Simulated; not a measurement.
# What r²SCANh and CAM-B3LYP cost for CH3AlF2Si

CH3AlF2Si (SMILES F[CH]1[AlH][SiH]1F) has 8 atoms, and is taken here as neutral and with spin multiplicity 3, which need not be its ground state. A run at the CAM-B3LYP-D4/aug-pcseg-2 level (307 basis functions) finished in 2.0 min, on 2 threads of an Arm Neoverse N1. Every run below took under five minutes.

Neighbour distances include: Al–Si 2.38 Å, Si–F 1.61 Å, Si–C 1.88 Å, Al–C 1.95 Å. Single point with forces, computed with an electronic-structure code. Settings: aug-pcseg-2 (307 functions); unrestricted; density fitting. CAM-B3LYP-D4 took 2.0 min on 2 threads of an Arm Neoverse N1. Result: energy −771.47104 hartree, dipole 2.32 D.

Another geometry was used too. Neighbour distances include: Al–Si 2.28 Å, Si–F 1.75 Å, Si–C 1.44 Å, Al–C 1.73 Å. No bond of normal length joins F and CH3AlFSi, which come within 1.70 Å. The geometry need not be a minimum. Single point, computed with an electronic-structure code. Settings: def2-TZVPD (230 functions); unrestricted. r²SCANh-D3(BJ) took 37 s on 2 threads of an Arm Neoverse N1. Result: energy −771.20499 hartree.

The CAM-B3LYP-D4/aug-pcseg-2 run was launched with `dft run in.yaml --threads 2 --pin off --events-out ev --progress --plain --max-ram 4352MiB`.

Times are wall-clock times, each measured once on a shared host, where other jobs can slow it. The program was a development build of December 2026, and later builds may differ in speed. Unless noted, its times include a search for a lower state from other starts. Results belong to these settings; their convergence is not shown here.
